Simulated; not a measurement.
What HF and r²SCAN cost for GaBNH3F

GaBNH3F (SMILES B=[N][GaH2-][F]) has 7 atoms, and is taken here with a charge of −1 and with spin multiplicity 1. A run at the r²SCAN-D4/def2-SVPD level (125 basis functions) took 1.0 s, on 2 threads of an Intel Xeon 6975P-C (Granite Rapids). Every run below took under ten seconds.

Neighbour distances include: Ga–F 1.80 Å, Ga–N 1.87 Å, B–N 1.25 Å, Ga–H 1.57 Å. Single points, computed with an electronic-structure code. Each one ran with 2 threads of an Intel Xeon 6975P-C (Granite Rapids).

Method     Basis                      Energy (hartree)  HOMO–LUMO gap (eV)  Wall time  Notes
r²SCAN-D4  def2-SVPD (125 functions)  −2105.75489       5.48                1.0 s      no search from other starts
HF         STO-3G (36 functions)      −2078.73014       –                   0.12 s

No cost ratio is given, since the runs differ in settings.

The r²SCAN-D4/def2-SVPD run was launched with:
    dft run input.yaml --threads 2 --pin off --max-ram 4350MiB --events-out events.jsonl --progress --plain --runs-dir runs

Times are wall-clock times, each measured once on a shared host, where other jobs can slow it. The program was a development build of December 2026, and later builds may differ in speed. Unless noted, its times include a search for a lower state from other starts. Results belong to these settings; their convergence is not shown here.
